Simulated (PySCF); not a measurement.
The cost of calculations on C6H10

C6H10 (SMILES CC=C1CCC1) has 16 atoms, and is taken here as neutral and with spin multiplicity 1. An NMR calculation at the PBE0/pcSseg-1 level (152 basis functions) took 19 s in PySCF, on 1 thread of an Arm Neoverse V1. Every run below took under a minute.

Neighbour distances: C–C 1.32 to 1.54 Å, C–H 1.08 to 1.09 Å. NMR calculations with field gradients, run with PySCF 2.14.0 (with in-house routines). Settings: density fitting. Hardware for each run: 1 thread of an Arm Neoverse V1.

Method  Basis                      Mean C shielding (ppm)  Mean H shielding (ppm)  HOMO–LUMO gap (eV)  Wall time  Notes
BP86    def2-SVPD (200 functions)  135.3                   29.26                   5.06                29 s
PBE0    pcSseg-1 (152 functions)   126.3                   29.15                   7.16                19 s       also fields on a grid

No ratio is drawn from the two times, since the runs differ in settings.

Times are wall-clock times, each measured once on a host shared with other jobs, which makes it rough. Results belong to these settings; their convergence is not shown here.
